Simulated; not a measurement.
# The cost of calculations on C4H10B4

C4H10B4 has 18 atoms, and is taken here as neutral and with spin multiplicity 1. A run at the CCSD(T)/def2-SVP level (162 basis functions) needed 34 s, on 4 threads of an AMD EPYC 7B13 (Zen 3), building on an earlier run. Every run below took under a minute.

Neighbour distances include: C–C 1.35 to 1.43 Å, B–C 1.53 to 1.75 Å, B–B 1.75 to 1.80 Å, C–H 1.10 to 1.11 Å. Single points, run with an electronic-structure code. Settings: no search from other starts. Hardware for each run: 4 threads of an AMD EPYC 7B13 (Zen 3).

| Method | Basis | Energy (hartree) | Correlation energy (hartree) | HOMO–LUMO gap (eV) | Dipole (D) | Wall time | Notes |
| --- | --- | --- | --- | --- | --- | --- | --- |
| PBE-D4 | def2-TZVP (308 functions) | −257.54905 | – | 4.64 | 0.69 | 3.8 s | started from an earlier run; also forces |
| r²SCAN-D4 | def2-TZVP (308 functions) | −257.75762 | – | 5.02 | – | 5.5 s | started from an earlier run |
| HF | STO-3G (50 functions) | −252.83669 | – | 14.88 | – | 0.25 s |  |
| B3LYP-D4 | def2-TZVP (308 functions) | −257.95479 | – | 6.22 | – | 4.6 s | started from an earlier run |
| LC-ωPBE | def2-TZVP (308 functions) | −257.72255 | – | 11.38 | – | 3.9 s | started from an earlier run |
| PBE0-D4 | def2-TZVP (308 functions) | −257.59746 | – | 6.63 | – | 4.7 s | started from an earlier run |
| B2PLYP | def2-TZVP (308 functions) | −257.64318 | – | – | – | 8.5 s | 8 frozen orbitals; started from an earlier run |
| MP2 | def2-TZVP (308 functions) | −257.14676 | −1.08893 | – | – | 7.0 s | 8 frozen orbitals; started from an earlier run |
| CCSD(T) | def2-SVP (162 functions) | −256.83209 | −1.04013 | – | – | 34 s | 8 frozen orbitals; started from an earlier run |

No ratio to PBE-D4/def2-TZVP is drawn for the higher levels, since the runs differ in settings.

The CCSD(T)/def2-SVP run was launched with `dft run in.yaml --threads 4 --pin off --events-out ev --progress --plain --max-ram 4787MiB`.

Each time is the wall time of a single run on a host shared with other jobs, which makes it rough. The program was a development build of December 2026, and later builds may differ in speed. The results hold for the settings shown, and need not be converged.
